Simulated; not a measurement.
# How long does PBE0 take for GaNH4OCl2?

GaNH4OCl2 has 9 atoms, and is taken here as neutral and with spin multiplicity 1. A geometry optimisation at the PBE0/def2-SVP level (116 basis functions) took 18 s, on 4 threads of an Arm Neoverse V2.

Neighbour distances at the start: Ga–Cl 2.13 to 2.14 Å, Ga–N 1.89 Å, O–H 0.96 to 0.99 Å, N–H 1.02 Å. No bond of normal length joins GaNH2Cl2 and H2O, which come within 2.26 Å. Geometry optimisation, run with an electronic-structure code. Settings: def2-SVP (116 functions). PBE0 took 18 s on 4 threads of an Arm Neoverse V2. Result: energy −2976.46579 hartree, dipole 4.03 D.

Neighbour distances at the start: Ga–Cl 2.15 to 2.16 Å, Ga–N 1.90 Å, O–H 0.98 Å, N–H 1.03 Å. No bond of normal length joins GaNH2Cl2 and H2O, which come within 2.32 Å. Geometry optimisation, computed with an electronic-structure code. Settings: def2-SVP (116 functions). PBE took 17 s on 2 threads of an Intel Xeon Platinum 8488C (Sapphire Rapids). Result: energy −2976.34009 hartree, dipole 3.76 D.

The PBE0 run was launched with `dft run input.yaml --threads 4 --pin off --max-ram 5120MiB --backend cpu --events-out ev --progress --plain --runs-dir out`.

Times are wall-clock times, each measured once on a host shared with other jobs, which makes it rough. The program was a development build of December 2026, and later builds may differ in speed. Unless noted, its times include a search for a lower state from other starts. The results hold for the settings shown, and need not be converged.
